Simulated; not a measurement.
Te3: results and run times by method

Te3 has 3 atoms, and is taken here with a charge of +1 and with spin multiplicity 2. A run at the CCSD(T)/def2-SVP level (78 basis functions) finished in 6.0 s, on 4 threads of an Arm Neoverse V1, building on an earlier run. Every run below took under a minute.

Neighbour distances: Te–Te 2.70 to 2.85 Å. Single points, computed with an electronic-structure code. Settings: unrestricted; no search from other starts; core potential; started from an earlier run. Each one ran with 4 threads of an Arm Neoverse V1.

Method     Basis                      Energy (hartree)  Correlation energy (hartree)  Wall time  Notes
PBE-D4     def2-TZVP (150 functions)  −803.85844        –                             3.1 s      also forces
revPBE-D4  def2-TZVP (150 functions)  −804.01536        –                             2.5 s
B97M-V     def2-TZVP (150 functions)  −803.82534        –                             11 s
r²SCAN-D4  def2-TZVP (150 functions)  −804.17439        –                             6.5 s
BHLYP-D4   def2-TZVP (150 functions)  −803.68740        –                             7.0 s
PBE0-D4    def2-TZVP (150 functions)  −803.89599        –                             4.9 s
PBE-QIDH   def2-TZVP (150 functions)  −803.38987        –                             8.0 s      12 frozen orbitals
MP2        def2-TZVP (150 functions)  −802.14647        −1.34672                      4.6 s      12 frozen orbitals
RPA@PBE    def2-TZVP (150 functions)  −802.44784        −1.69695                      7.0 s      12 frozen orbitals
CCSD(T)    def2-SVP (78 functions)    −801.12935        −0.36978                      6.0 s      12 frozen orbitals

No ratio to PBE-D4/def2-TZVP is drawn for the higher levels, since the runs differ in settings.

The CCSD(T)/def2-SVP run was launched with:
    dft run in.yaml --threads 4 --pin off --events-out ev --progress --plain --max-ram 3916MiB

Times are wall-clock times, each measured once on a host shared with other jobs, which makes it rough. The program was a development build of December 2026, and later builds may differ in speed. The results hold for the settings shown, and need not be converged.
